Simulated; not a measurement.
# C6H8O2Pd: results and run times by method

C6H8O2Pd has 17 atoms, and is taken here as neutral and with spin multiplicity 1. A run at the RPA@PBE/def2-TZVP level (336 basis functions) needed 13 s, on 4 threads of an Intel Xeon at 2.6 GHz, building on an earlier run. Every run below took under a minute.

Neighbour distances include: Pd–O 2.08 Å, Pd–C 2.10 to 2.12 Å, C–O 1.27 Å, C–C 1.41 to 1.43 Å. Single points, computed with an electronic-structure code. Settings: no search from other starts. Hardware for each run: 4 threads of an Intel Xeon at 2.6 GHz.

| Method | Basis | Energy (hartree) | Correlation energy (hartree) | HOMO–LUMO gap (eV) | Wall time | Notes |
| --- | --- | --- | --- | --- | --- | --- |
| LDA | def2-TZVP (336 functions) | −508.55753 | – | 3.22 | 2.7 s | core potential; started from an earlier run |
| BLYP-D4 | def2-TZVP (336 functions) | −511.86838 | – | 3.26 | 4.4 s | core potential; started from an earlier run |
| r²SCAN-D4 | def2-TZVP (336 functions) | −511.82794 | – | 3.59 | 7.0 s | core potential; started from an earlier run |
| HF | STO-3G (75 functions) | −5266.08724 | – | 12.12 | 0.85 s |  |
| PBE0-D4 | def2-TZVP (336 functions) | −511.52994 | – | 5.30 | 9.0 s | core potential; started from an earlier run |
| B2PLYP | def2-TZVP (336 functions) | −511.52201 | – | – | 13 s | 8 frozen orbitals; core potential; started from an earlier run |
| MP2 | def2-TZVP (336 functions) | −510.71942 | −1.97843 | – | 11 s | 8 frozen orbitals; core potential; started from an earlier run |
| RPA@PBE | def2-TZVP (336 functions) | −511.57524 | −2.96830 | – | 13 s | 8 frozen orbitals; core potential; started from an earlier run |

No ratio to LDA/def2-TZVP is drawn for the higher levels, because of a start from an earlier run.

The RPA@PBE/def2-TZVP run was launched with `dft run in.yaml --threads 4 --pin off --events-out ev --progress --plain --max-ram 4787MiB`.

Each time is the wall time of a single run on a host shared with other jobs, which makes it rough. The program was a development build of December 2026, and later builds may differ in speed. Results belong to these settings; their convergence is not shown here.
